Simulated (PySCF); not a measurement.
# How long does CCSD(T) take for BPNH4Cl?

BPNH4Cl (SMILES [NH2+]B(P)Cl) has 8 atoms, and is taken here with a charge of +1 and with spin multiplicity 2. A run at the CCSD(T)/3-21G level (52 basis functions) needed 9.6 s in PySCF, on 1 thread of an Arm Neoverse V2. Every run below took under ten seconds.

Neighbour distances include: B–Cl 1.71 Å, B–P 1.96 Å, B–N 1.36 Å, P–H 1.39 Å. The geometry need not be a minimum. Single points, computed with PySCF 2.14.0. Settings: unrestricted. Each run used 1 thread of an Arm Neoverse V2.

| Method | Basis | Energy (hartree) | Correlation energy (hartree) | Wall time | Notes |
| --- | --- | --- | --- | --- | --- |
| HF | jun-cc-pV(D+d)Z (110 functions) | −881.52153 | – | 6.6 s |  |
| CCSD(T) | 3-21G (52 functions) | −877.38551 | −0.30310 | 9.6 s | 12 frozen orbitals |

No cost ratio is given, since the runs differ in settings.

The CCSD(T)/3-21G run was launched with `OMP_NUM_THREADS=1 python calc.py`.

Times are wall-clock times, each measured once on a host shared with other jobs, which makes it rough. Results belong to these settings; their convergence is not shown here.
